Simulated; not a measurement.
# C4H10SSi2: results and run times by method

C4H10SSi2 (SMILES CC(=S)C([SiH3])=C[SiH3]) has 17 atoms, and is taken here as neutral and with spin multiplicity 1. A run at the r²SCAN-D4/def2-SVP level (160 basis functions) needed 4.5 s, on 4 threads of an Arm Neoverse N1. Every run below took under ten seconds.

Neighbour distances include: C–S 1.64 Å, Si–C 1.89 to 1.90 Å, C–C 1.35 to 1.49 Å, Si–H 1.46 to 1.47 Å. Single points, run with an electronic-structure code. Hardware for each run: 4 threads of an Arm Neoverse N1.
- r²SCAN-D4 (def2-SVP, 160 functions; no search from other starts): 4.5 s; energy −1134.97173 hartree
- HF (STO-3G, 57 functions): 0.42 s; energy −1119.75944 hartree

No cost ratio is given, since the runs differ in settings.

The r²SCAN-D4/def2-SVP run was launched with `dft run input.yaml --threads 4 --pin off --max-ram 7830MiB --events-out events.jsonl --progress --plain --runs-dir runs`.

Times are wall-clock times, each measured once on a shared host, where other jobs can slow it. The program was a development build of December 2026, and later builds may differ in speed. Unless noted, its times include a search for a lower state from other starts. Results belong to these settings; their convergence is not shown here.
